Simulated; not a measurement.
BN5H6: results and run times by method

BN5H6 (SMILES N=[NH+][B-]1(N)NN1) has 12 atoms, and is taken here as neutral and with spin multiplicity 1. A run at the r²SCAN-D4/def2-SVP level (114 basis functions) needed 1.4 s, on 2 threads of an Intel Xeon Platinum 8488C (Sapphire Rapids). Every run below took under ten seconds.

Neighbour distances: N–N 1.27 to 1.41 Å, B–N 1.46 to 1.54 Å, N–H 1.01 to 1.02 Å. Single points, run with an electronic-structure code. Hardware for each run: 2 threads of an Intel Xeon Platinum 8488C (Sapphire Rapids).

Method     Basis                     Energy (hartree)  Wall time  Notes
r²SCAN-D4  def2-SVP (114 functions)  −301.78137        1.4 s      no search from other starts
HF         STO-3G (36 functions)     −296.46116        0.20 s

No ratio is drawn from the two times, since the runs differ in settings.

The r²SCAN-D4/def2-SVP run was launched with:
    dft run input.yaml --threads 2 --pin off --max-ram 4350MiB --events-out events.jsonl --progress --plain --runs-dir runs

Each time is the wall time of a single run on a shared host, where other jobs can slow it. The times of the program are those of a development build of December 2026. Unless noted, its times include a search for a lower state from other starts. The results hold for the settings shown, and need not be converged.
